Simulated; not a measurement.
# The cost of calculations on B2NHF2

B2NHF2 has 6 atoms, and is taken here as neutral and with spin multiplicity 1. A run at the r²SCAN-D4/def2-SVP level (75 basis functions) took 1.6 s, on 2 threads of an Arm Neoverse V1. Every run below took under ten seconds.

Neighbour distances: B–F 1.32 Å, B–N 1.25 to 1.39 Å. No bond of normal length joins B2NF2 and H, which come within 2.96 Å. Single points, computed with an electronic-structure code. Each run used 2 threads of an Arm Neoverse V1.

| Method | Basis | Energy (hartree) | Wall time | Notes |
| --- | --- | --- | --- | --- |
| r²SCAN-D4 | def2-SVP (75 functions) | −304.26274 | 1.6 s | no search from other starts |
| HF | STO-3G (26 functions) | −298.81421 | 0.12 s |  |

No ratio is drawn from the two times, since the runs differ in settings.

The r²SCAN-D4/def2-SVP run was launched with `dft run input.yaml --threads 2 --pin off --max-ram 4350MiB --events-out events.jsonl --progress --plain --runs-dir runs`.

Each time is the wall time of a single run on a host shared with other jobs, which makes it rough. The times of the program are those of a development build of December 2026. Unless noted, its times include a search for a lower state from other starts. The results hold for the settings shown, and need not be converged.
